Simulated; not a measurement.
# Timings for LiBSe2: PBE, HSE06 and more

The system is a crystal of composition LiBSe2. A run at the HSE06 level (4 atoms, 6×6×6 k mesh) took 6.4 min, on 2 threads of an Intel Xeon Platinum 8375C (Ice Lake). Every run below took under ten minutes.

Cell: 4 atoms, space group R3m, edges of 6.843 Å, angles of 30.4°, 18.19 Å³ per atom. Single points with forces and stress, computed with an electronic-structure code. Settings: no spin polarisation.

| Method | Basis | k mesh | Gap (eV) | Pressure (GPa) | Largest force (eV/Å) | Wall time | Hardware | Notes |
| --- | --- | --- | --- | --- | --- | --- | --- | --- |
| PBE | PAW, 420 eV | 8×8×8 | none | 1.0 | 0.197 | 6.8 s | 2 threads, Intel Xeon Platinum 8375C (Ice Lake) | also bands on a path |
| r²SCAN | PAW, 500 eV | 6×6×6 | 0.27 | 0.0 | 0.009 | 9.2 s | 4 threads, Arm Neoverse N1 | also fields on a grid |
| HSE06 | PAW, 420 eV | 6×6×6 | 0.70 | −0.8 | 0.201 | 6.4 min | 2 threads, Intel Xeon Platinum 8375C (Ice Lake) | also bands on a path |

No ratio to PBE is drawn for r²SCAN or HSE06, since the runs differ in hardware or settings.

The HSE06 run was launched with `dft run input.yaml --threads 2 --pin off --max-ram 2211MiB --backend cpu --events-out ev --progress --plain --runs-dir out`.

Times are wall-clock times, each measured once on a shared host, where other jobs can slow it. The times of the program are those of a development build of December 2026. Gaps are read on the k mesh, which can miss the band edges. The results hold for the settings shown, and need not be converged.
